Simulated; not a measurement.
# Tl2H2 at 8 levels of theory: results, times and hardware

Tl2H2 has 4 atoms, and is taken here as neutral and with spin multiplicity 1. A run at the CCSD(T)/def2-TZVPP level (128 basis functions) needed 8.0 s, on 4 threads of an Arm Neoverse V2, building on an earlier run. Every run below took under ten seconds.

Neighbour distances: Tl–Tl 3.45 Å, Tl–H 2.12 Å. Single points, run with an electronic-structure code. Settings: no search from other starts; core potential; started from an earlier run. Hardware for each run: 4 threads of an Arm Neoverse V2.

| Method | Basis | Energy (hartree) | Correlation energy (hartree) | HOMO–LUMO gap (eV) | Wall time | Notes |
| --- | --- | --- | --- | --- | --- | --- |
| PBE-D4 | def2-TZVP (112 functions) | −346.30696 | – | 2.16 | 0.70 s | also forces |
| r²SCAN-D4 | def2-TZVP (112 functions) | −346.39259 | – | 2.60 | 1.4 s |  |
| BHLYP-D4 | def2-TZVP (112 functions) | −345.98401 | – | 4.93 | 0.85 s |  |
| r²SCAN0-D4 | def2-TZVP (112 functions) | −346.27048 | – | 3.91 | 1.4 s |  |
| ωB97M-V | def2-TZVP (112 functions) | −346.05833 | – | 6.86 | 2.6 s |  |
| MP2 | def2-TZVP (112 functions) | −344.92994 | −0.75524 | – | 0.60 s | 8 frozen orbitals |
| RPA@PBE | def2-TZVP (112 functions) | −345.11570 | −0.98079 | – | 1.4 s | 8 frozen orbitals |
| CCSD(T) | def2-TZVPP (128 functions) | −344.91530 | −0.74017 | – | 8.0 s | 8 frozen orbitals |

No ratio to PBE-D4/def2-TZVP is drawn for the higher levels, since the runs differ in settings.

The CCSD(T)/def2-TZVPP run was launched with `dft run in.yaml --threads 4 --pin off --events-out ev --progress --plain --max-ram 3916MiB`.

Times are wall-clock times, each measured once on a host shared with other jobs, which makes it rough. The program was a development build of December 2026, and later builds may differ in speed. Results belong to these settings; their convergence is not shown here.
